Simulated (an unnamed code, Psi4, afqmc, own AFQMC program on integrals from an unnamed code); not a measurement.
# AlSi2NH8: results and run times by method

AlSi2NH8 (SMILES [AlH2][N]([SiH3])[SiH3]) has 12 atoms, and is taken here as neutral and with spin multiplicity 1. A run at the CCSD(T)/def2-TZVPP level (269 basis functions) needed 30 s in the unnamed code, on 4 threads of an Intel Xeon 6975P-C (Granite Rapids).

Neighbour distances: Si–N 1.74 Å, Al–N 1.80 Å, Si–H 1.49 Å, Al–H 1.58 Å. Single points, computed with the unnamed code. Each run used 4 threads of an Intel Xeon 6975P-C (Granite Rapids).

| Method | Basis | Energy (hartree) | Correlation energy (hartree) | HOMO–LUMO gap (eV) | Dipole (D) | Wall time | Notes |
| --- | --- | --- | --- | --- | --- | --- | --- |
| BLYP-D4 | def2-TZVPP (269 functions) | −881.06807 | – | 4.71 | – | 1.4 s |  |
| revPBE-D4 | def2-TZVPP (269 functions) | −880.90781 | – | 4.78 | – | 1.6 s |  |
| B97M-V | def2-TZVPP (269 functions) | −880.87468 | – | 5.20 | – | 4.3 s |  |
| r²SCAN-D4 | def2-TZVPP (269 functions) | −880.96962 | – | 5.34 | 0.27 | 3.0 s | also forces |
| HSE06-D4 | def2-TZVPP (269 functions) | −880.63306 | – | 5.96 | – | 2.4 s |  |
| PBE0-D4 | def2-TZVPP (269 functions) | −880.65673 | – | 6.72 | – | 1.9 s |  |
| r²SCAN0-D4 | def2-TZVPP (269 functions) | −880.95363 | – | 7.12 | – | 3.1 s |  |
| PBE-QIDH | def2-TZVPP (269 functions) | −880.38913 | – | – | – | 3.7 s | 16 frozen orbitals |
| MP2 | def2-QZVPP (507 functions) | −879.63224 | −0.58831 | – | – | 14 s | 16 frozen orbitals |
| RPA@PBE | def2-TZVPP (269 functions) | −879.98186 | −1.02947 | – | – | 3.0 s | 16 frozen orbitals |
| CCSD(T) | def2-TZVPP (269 functions) | −879.64477 | −0.62996 | – | – | 30 s | 16 frozen orbitals |

On like hardware and at like settings, PBE-QIDH/def2-TZVPP took about 2.5 times as long as BLYP-D4/def2-TZVPP, RPA@PBE/def2-TZVPP about 2.0 times and CCSD(T)/def2-TZVPP about 21 times. No ratio to BLYP-D4/def2-TZVPP is drawn for r²SCAN-D4/def2-TZVPP or MP2/def2-QZVPP, since the runs differ in settings.

Another geometry was used too. Neighbour distances: Si–N 1.76 Å, Al–N 1.81 Å, Si–H 1.49 to 1.50 Å, Al–H 1.58 Å. Single point, computed with afqmc (an in-house AFQMC program). Settings: def2-TZVP (190 functions); 24 correlated electrons; integrals made beforehand. AFQMC/HF (phaseless, with the HF trial state; statistical error 1.47 millihartree) result: energy −879.62543 hartree.

Neighbour distances at the start: Si–N 1.79 to 1.81 Å, Al–N 1.85 Å, Si–H 1.41 to 1.53 Å, Al–H 1.64 to 1.65 Å. Geometry optimisations, run with the unnamed code. Settings: def2-SVP (108 functions).

| Method | Energy (hartree) | Dipole (D) | Wall time | Hardware |
| --- | --- | --- | --- | --- |
| PBE-D4 | −880.19954 | 0.13 | 9.5 s | 4 threads, Intel Xeon 6975P-C (Granite Rapids) |
| PBE0 | −880.28698 | 0.23 | 26 s | 1 × NVIDIA H100 + 1 thread, AMD EPYC 7R13 (Zen 3) |

No cost ratio is given, since the runs differ in hardware and settings.

Another geometry was used too. Neighbour distances: Si–N 1.74 Å, Al–N 1.79 Å, Si–H 1.49 Å, Al–H 1.58 Å. Single points, computed with Psi4 1.11. Settings: density fitting. Each run used 2 threads of an AMD EPYC 7R43 (Zen 3).

| Method | Basis | Energy (hartree) | Correlation energy (hartree) | HOMO–LUMO gap (eV) | Dipole (D) | Notes |
| --- | --- | --- | --- | --- | --- | --- |
| PBE-D4 | def2-TZVPP (269 functions) | −880.56310 | – | 4.70 | 0.26 |  |
| r²SCAN-D4 | def2-TZVPP (269 functions) | −880.96973 | – | 5.31 | 0.28 |  |
| ωB97M-V | def2-TZVPP (269 functions) | −880.98512 | – | 10.57 | 0.34 |  |
| MP2 | def2-QZVPP (507 functions) | −879.63194 | −0.58794 | – | – | 16 frozen orbitals; density fitting for correlation |
| CCSD(T) | def2-TZVPP (269 functions) | −879.64529 | −0.63037 | – | – | 16 frozen orbitals; density fitting for correlation |

No ratio to PBE-D4/def2-TZVPP is drawn for the higher levels, since the runs differ in settings.

The CCSD(T)/def2-TZVPP (unnamed code) run was launched with `dft run in.yaml --threads 4 --pin off --events-out ev --progress --plain --max-ram 10444MiB`.

Times are wall-clock times, each measured once on a host shared with other jobs, which makes it rough. Other jobs may have used the GPU too. The unnamed code was a development build of December 2026, and later builds may differ in speed. Unless noted, its times include a search for a lower state from other starts. Results belong to these settings; their convergence is not shown here.
